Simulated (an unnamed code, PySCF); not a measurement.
Timings for C4H4F3NO: PW91, PBE0 and more

C4H4F3NO (SMILES O=CN1CC1C(F)(F)F) has 13 atoms, and is taken here as neutral and with spin multiplicity 1. A TDDFT calculation at the PBE0/def2-SVPD level (224 basis functions) took 38 s in PySCF, on 1 thread of an Arm Neoverse V2.

Neighbour distances include: C–F 1.34 Å, C–O 1.20 Å, C–N 1.36 to 1.43 Å, C–C 1.49 to 1.51 Å. TDDFT calculations with polarisability, computed with PySCF 2.14.0 (with in-house routines). Settings: density fitting. Each one ran with 1 thread of an Arm Neoverse V2.

Method  Basis                      Lowest singlet excitation (eV)  HOMO–LUMO gap (eV)  Wall time  Notes
PW91    pcseg-1 (146 functions)    5.42                            5.14                11 s       1 singlet; Tamm–Dancoff; continuum solvent, dichloromethane
PBE0    def2-SVPD (224 functions)  5.38                            7.63                38 s       6 singlets and 2 triplets

No ratio is drawn from the two times, since the runs differ in settings.

Neighbour distances include: C–F 1.34 Å, C–O 1.20 Å, C–N 1.36 to 1.43 Å, C–C 1.49 to 1.51 Å. Single point, computed with the unnamed code. Settings: def2-SVP (146 functions); no search from other starts. r²SCAN-D4 result: energy −583.58746 hartree.

The r²SCAN-D4/def2-SVP run was launched with:
    dft run input.yaml --threads 4 --pin off --max-ram 7830MiB --events-out events.jsonl --progress --plain --runs-dir runs

Times are wall-clock times, each measured once on a host shared with other jobs, which makes it rough. Results belong to these settings; their convergence is not shown here.
